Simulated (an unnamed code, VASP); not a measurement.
# Ba3CrN3H at 2 levels of theory: results, times and hardware

The system is a crystal of composition Ba3CrN3H. A relaxation at fixed volume at the r²SCAN level (16 atoms, 4×4×4 k mesh) took 55 s in the unnamed code, on 8 threads of an AMD EPYC 9R45 (Zen 5).

Starting cell: 16 atoms, space group P6_3/m, edges of 8.064, 8.064 and 5.668 Å, angles of 90°, 90° and 120°, 19.95 Å³ per atom. Relaxation at fixed volume, computed with the unnamed code. Further output: populations. Settings: plane waves to 500 eV with PAW; a 4×4×4 k mesh; spin-polarised. r²SCAN took 55 s on 8 threads of an AMD EPYC 9R45 (Zen 5). Result: gap 1.87 eV.

The cell is the same as at the start above. Single point with forces, stress, populations and fields on a grid, computed with VASP 6.6.1. Settings: plane waves to 600 eV with PAW (Ba_sv, Cr_pv, H, N); a 4×4×4 k mesh; spin-polarised; PBE. Result: gap 1.49 eV, pressure 1.0 GPa, largest force 0.039 eV/Å.

The r²SCAN run was launched with `dft run input.yaml --threads 8 --pin off --max-ram 22528MiB --backend cpu --events-out ev --progress --plain --runs-dir out`.

Times are wall-clock times, each measured once on a host shared with other jobs, which makes it rough. The unnamed code was a development build of December 2026, and later builds may differ in speed. With spin, its times can include a search for a lower state. Gaps are read on the k mesh, which can miss the band edges. Some runs may not have reached the lowest state. Results belong to these settings; their convergence is not shown here.
